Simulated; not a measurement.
# The cost of calculations on CH6BFN

CH6BFN (SMILES [CH2][BH-]([NH3+])F) has 10 atoms, and is taken here as neutral and with spin multiplicity 2. A run at the CCSD(T)/def2-SVP level (86 basis functions) took 11 s, on 2 threads of an Arm Neoverse V2. Every run below took under a minute.

Neighbour distances include: B–F 1.40 Å, B–N 1.70 Å, B–C 1.58 Å, N–H 1.02 Å. Single points, computed with an electronic-structure code. Settings: unrestricted. Each one ran with 2 threads of an Arm Neoverse V2.
- PBE0 (def2-TZVPD, 205 functions; also forces): 5.4 s; energy −221.02160 hartree, dipole 5.18 D
- MP2 (def2-TZVPP, 208 functions; 4 frozen orbitals): 3.3 s; energy −220.79526 hartree, correlation energy −0.73864 hartree
- CCSD(T) (def2-SVP, 86 functions; 4 frozen orbitals): 11 s; energy −220.43199 hartree, correlation energy −0.63704 hartree

No ratio to PBE0/def2-TZVPD is drawn for MP2/def2-TZVPP or CCSD(T)/def2-SVP, since the runs differ in settings.

Another geometry was used too. Neighbour distances include: B–F 1.39 Å, B–N 1.75 Å, B–C 1.55 Å, N–H 1.01 Å. Single point, computed with an electronic-structure code. Settings: def2-SVP (86 functions); unrestricted; no search from other starts. r²SCAN-D4 took 1.7 s on 2 threads of an Arm Neoverse V2. Result: energy −220.88921 hartree.

The CCSD(T)/def2-SVP run was launched with `dft run input.yaml --threads 2 --pin off --max-ram 4350MiB --events-out events.jsonl --progress --plain --runs-dir runs`.

Times are wall-clock times, each measured once on a shared host, where other jobs can slow it. The times of the program are those of a development build of December 2026. Unless noted, its times include a search for a lower state from other starts. Results belong to these settings; their convergence is not shown here.
